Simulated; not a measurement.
# C4H6BF at 3 levels of theory: results, times and hardware

C4H6BF (SMILES BC=CC(=C)F) has 12 atoms, and is taken here as neutral and with spin multiplicity 1. A run at the CCSD(T)/def2-SVP level (114 basis functions) took 35 s, on 2 threads of an AMD EPYC (Zen 3). Every run below took under a minute.

Neighbour distances include: C–F 1.38 Å, C–C 1.33 to 1.45 Å, B–C 1.56 Å, C–H 1.09 to 1.10 Å. Single points, computed with an electronic-structure code. Each one ran with 2 threads of an AMD EPYC (Zen 3).

| Method | Basis | Energy (hartree) | Correlation energy (hartree) | Wall time | Notes |
| --- | --- | --- | --- | --- | --- |
| MP2 | def2-TZVPP (270 functions) | −280.11744 | −0.98696 | 19 s | 6 frozen orbitals |
| CCSD(T) | def2-SVP (114 functions) | −279.68320 | −0.87482 | 35 s | 6 frozen orbitals |

No ratio is drawn from the two times, since the runs differ in settings.

Another geometry was used too. Neighbour distances include: C–F 1.35 Å, C–C 1.33 to 1.45 Å, B–C 1.54 Å, C–H 1.07 to 1.09 Å. Single point, computed with an electronic-structure code. Settings: def2-SVP (114 functions); no search from other starts. r²SCAN-D4 took 4.5 s on 2 threads of an AMD EPYC (Zen 3). Result: energy −280.29452 hartree, HOMO–LUMO gap 3.39 eV.

The CCSD(T)/def2-SVP run was launched with `dft run input.yaml --threads 2 --pin off --max-ram 5220MiB --events-out events.jsonl --progress --plain --runs-dir runs`.

Each time is the wall time of a single run on a shared host, where other jobs can slow it. The program was a development build of December 2026, and later builds may differ in speed. Unless noted, its times include a search for a lower state from other starts. The results hold for the settings shown, and need not be converged.
